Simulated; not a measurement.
# C2H8Ge2: results and run times by method

C2H8Ge2 has 12 atoms, and is taken here as neutral and with spin multiplicity 1. A run at the r²SCAN-D4/def2-SVP level (132 basis functions) needed 1.4 s, on 2 threads of an Intel Xeon 6975P-C (Granite Rapids).

Neighbour distances: Ge–Ge 2.54 Å, Ge–C 2.05 Å, C–H 1.09 Å. No bond of normal length joins C2H6Ge2, H and H, which come within 0.80 Å. Single points, computed with an electronic-structure code. Each one ran with 2 threads of an Intel Xeon 6975P-C (Granite Rapids).
- r²SCAN-D4 (def2-SVP, 132 functions; no search from other starts): 1.4 s; energy −4234.29173 hartree
- HF (STO-3G, 54 functions): 0.24 s; energy −4182.83279 hartree

No cost ratio is given, since the runs differ in settings.

The r²SCAN-D4/def2-SVP run was launched with `dft run input.yaml --threads 2 --pin off --max-ram 4350MiB --events-out events.jsonl --progress --plain --runs-dir runs`.

Each time is the wall time of a single run on a host shared with other jobs, which makes it rough. The program was a development build of December 2026, and later builds may differ in speed. Unless noted, its times include a search for a lower state from other starts. The results hold for the settings shown, and need not be converged.
